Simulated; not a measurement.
# The cost of calculations on FeHO2

The system is a crystal of composition FeHO2. A run at the r²SCAN+rVV10+U level (8 atoms, 9×9×7 k mesh) finished in 48 s, on 4 threads of an Arm Neoverse V1. Every run below took under five minutes.

Cell: 8 atoms, space group Cmcm, edges of 6.439, 6.439 and 3.870 Å, angles of 90°, 90° and 152.5°, 9.26 Å³ per atom. Single points with forces and stress, run with an electronic-structure code. Settings: a 9×9×7 k mesh; spin-polarised. Hardware for each run: 4 threads of an Arm Neoverse V1.
- PBE (plane waves to 420 eV with PAW): 16 s; no gap, pressure −5.2 GPa, largest force 3.534 eV/Å, net moment 8.55 μB
- revPBE+U (plane waves to 1000 eV with PAW (another set); U = 3.5 eV on Fe; also bands on a path, fields on a grid and band characters): 4.4 min; gap 1.28 eV, pressure 3.0 GPa, largest force 3.941 eV/Å, net moment 0.00 μB
- r²SCAN+rVV10+U (plane waves to 500 eV with PAW; U = 5.3 eV on Fe): 48 s; gap 2.62 eV, pressure −5.4 GPa, net moment 10.00 μB

No ratio to PBE is drawn for r²SCAN+rVV10+U, since the runs differ in settings. The forces show that the atoms are well away from equilibrium.

The r²SCAN+rVV10+U run was launched with `dft run input.yaml --threads 4 --pin off --max-ram 10240MiB --backend cpu --events-out ev --progress --plain --runs-dir out`.

Times are wall-clock times, each measured once on a shared host, where other jobs can slow it. The program was a development build of December 2026, and later builds may differ in speed. With spin, its times can include a search for a lower state. Gaps are read on the k mesh, which can miss the band edges. Some runs may not have reached the lowest state. The results hold for the settings shown, and need not be converged.
